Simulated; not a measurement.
# CTi: results and run times by method

CTi has 2 atoms, and is taken here as neutral and with spin multiplicity 7, which need not be its ground state. A run at the CCSD(T)/def2-QZVPP level (150 basis functions) needed 16 s, on one NVIDIA H100 GPU and 2 threads of an AMD EPYC 7R13 (Zen 3). Every run below took under a minute.

Neighbour distances: Ti–C 1.81 Å. Single points, run with an electronic-structure code. Settings: unrestricted.

| Method | Basis | Energy (hartree) | Correlation energy (hartree) | Wall time | Hardware | Notes |
| --- | --- | --- | --- | --- | --- | --- |
| BLYP | def2-QZVPP (150 functions) | −887.31486 | – | 7.0 s | 1 × NVIDIA H100 + 2 threads, AMD EPYC 7R13 (Zen 3) |  |
| PBE | def2-QZVPP (150 functions) | −887.02806 | – | 8.5 s | 1 × NVIDIA H100 + 2 threads, AMD EPYC 7R13 (Zen 3) |  |
| B97M-V | def2-QZVPP (150 functions) | −887.09678 | – | 9.0 s | 1 × NVIDIA H100 + 2 threads, AMD EPYC 7R13 (Zen 3) |  |
| r²SCAN | def2-QZVPP (150 functions) | −887.25846 | – | 8.5 s | 1 × NVIDIA H100 + 2 threads, AMD EPYC 7R13 (Zen 3) |  |
| HF | def2-QZVPP (150 functions) | −886.13791 | – | 18 s | 1 thread, AMD EPYC 7R13 (Zen 3) |  |
| B3LYP | def2-QZVPP (150 functions) | −887.31585 | – | 3.1 s | 1 × NVIDIA H100 + 2 threads, AMD EPYC 7R13 (Zen 3) |  |
| PBE0 | def2-QZVPP (150 functions) | −887.05669 | – | 2.9 s | 1 × NVIDIA H100 + 2 threads, AMD EPYC 7R13 (Zen 3) |  |
| ωB97M-V | def2-QZVPP (150 functions) | −887.22683 | – | 5.5 s | 1 × NVIDIA H100 + 2 threads, AMD EPYC 7R13 (Zen 3) |  |
| B2PLYP | def2-QZVPP (150 functions) | −887.00918 | – | 5.5 s | 1 × NVIDIA H100 + 2 threads, AMD EPYC 7R13 (Zen 3) | 10 frozen orbitals |
| RPA@PBE | def2-SVP (45 functions) | −886.17185 | −0.24898 | 12 s | 1 thread, Arm Neoverse V2 | 10 frozen orbitals |
| CCSD(T) | def2-QZVPP (150 functions) | −886.30145 | −0.16352 | 16 s | 1 × NVIDIA H100 + 2 threads, AMD EPYC 7R13 (Zen 3) | 10 frozen orbitals |
| CCSDT(Q) | def2-SVP (45 functions) | −886.07895 | −0.11882 | 26 s | 1 thread, Arm Neoverse V2 | 10 frozen orbitals |

No ratio to PBE/def2-QZVPP is drawn for the higher levels, because of different hardware or settings or searches for a lower state. The T1 diagnostic reaches 0.057, so coupled cluster is less dependable here than usual.

The CCSD(T)/def2-QZVPP run was launched with `dft run in.yaml --threads 2 --pin off --events-out ev --progress --plain --max-ram 23808MiB --backend cuda --devices 0, --max-vram 18GiB`.

Each time is the wall time of a single run on a shared host, where other jobs can slow it. Other jobs may have used the GPU too. The program was a development build of December 2026, and later builds may differ in speed. Unless noted, its times include a search for a lower state from other starts. The results hold for the settings shown, and need not be converged.
